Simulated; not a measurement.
How long does PBE0 take for C8H10F4O4?

C8H10F4O4 has 26 atoms, and is taken here with a charge of +1 and with spin multiplicity 2. A run at the PBE0-D4/def2-SVP level (274 basis functions) took 23 s, on 4 threads of an Arm Neoverse V2. Every run below took under a minute.

Neighbour distances: C–F 1.35 to 1.36 Å, C–O 1.20 to 1.46 Å, C–C 1.51 to 1.54 Å, C–H 1.10 Å. Single points, computed with an electronic-structure code. Settings: def2-SVP (274 functions); unrestricted; no search from other starts. Each run used 4 threads of an Arm Neoverse V2.

Method   Energy (hartree)  Wall time  Notes
PBE-D4   −1009.01264       11 s       started from an earlier run
PBE0-D4  −1008.99915       23 s

No cost ratio is given, since the runs differ in settings.

The PBE0-D4 run was launched with:
    dft run in.yaml --threads 4 --pin off --events-out ev --progress --plain --max-ram 6963MiB

Times are wall-clock times, each measured once on a shared host, where other jobs can slow it. The times of the program are those of a development build of December 2026. Results belong to these settings; their convergence is not shown here.
